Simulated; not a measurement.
# Si52N2 at 3 levels of theory: results, times and hardware

The system is a supercell of composition Si52N2. A run at the HSE06 level (54 atoms, 1×1×1 shifted k mesh) needed 8.7 s, on one NVIDIA H100 GPU and 2 threads of an AMD EPYC 7R13 (Zen 3), building on an earlier run. Every run below took under ten seconds.

Cell: 54 atoms, edges of 11.603 Å, angles of 60°, 20.46 Å³ per atom. Single points with forces, computed with an electronic-structure code. Settings: no spin polarisation. Each run used one NVIDIA H100 GPU and 2 threads of an AMD EPYC 7R13 (Zen 3).

| Method | Basis | k mesh | Gap (eV) | Largest force (eV/Å) | Wall time | Notes |
| --- | --- | --- | --- | --- | --- | --- |
| PBE | PAW (an earlier set), 420 eV | 2×2×2 shifted | 0.34 | 0.008 | 5.6 s | started from an earlier run; also populations and analysis of states |
| r²SCAN | PAW (an earlier set), 500 eV | 2×2×2 shifted | 0.50 | 0.081 | 3.0 s |  |
| HSE06 | PAW (an earlier set), 420 eV | 1×1×1 shifted | 1.23 | 0.243 | 8.7 s | started from an earlier run; also populations and analysis of states |

No ratio to PBE is drawn for r²SCAN or HSE06, since the runs differ in settings. At one k point in this cell, the results of HSE06 may be off.

Times are wall-clock times, each measured once on a shared host, where other jobs can slow it. Other jobs may have used the GPU too. The times of the program are those of a development build of December 2026. Gaps lie between the cell's highest filled and lowest empty level on the k mesh. The results hold for the settings shown, and need not be converged.
